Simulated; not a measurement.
# CH4BIn: results and run times by method

CH4BIn has 7 atoms, and is taken here with a charge of +1 and with spin multiplicity 2. A run at the CCSD(T)/def2-SVP level (74 basis functions) took 24 s, on 1 thread of an Arm Neoverse N1. Every run below took under a minute.

Neighbour distances: In–B 2.65 Å, B–C 1.52 Å, C–H 1.10 to 1.11 Å, B–H 1.20 Å. Single points, computed with an electronic-structure code. Settings: unrestricted; core potential. Each run used 1 thread of an Arm Neoverse N1.
- PBE0 (def2-TZVPD, 166 functions; also forces): 19 s; energy −255.14840 hartree
- MP2 (def2-TZVPP, 168 functions; 6 frozen orbitals): 15 s; energy −254.38067 hartree, correlation energy −0.50692 hartree
- CCSD(T) (def2-SVP, 74 functions; 6 frozen orbitals): 24 s; energy −254.11329 hartree, correlation energy −0.31532 hartree

No ratio to PBE0/def2-TZVPD is drawn for MP2/def2-TZVPP or CCSD(T)/def2-SVP, since the runs differ in settings.

The CCSD(T)/def2-SVP run was launched with `dft run input.yaml --threads 1 --pin off --max-ram 2610MiB --events-out events.jsonl --progress --plain --runs-dir runs`.

Times are wall-clock times, each measured once on a host shared with other jobs, which makes it rough. The program was a development build of December 2026, and later builds may differ in speed. Unless noted, its times include a search for a lower state from other starts. Results belong to these settings; their convergence is not shown here.
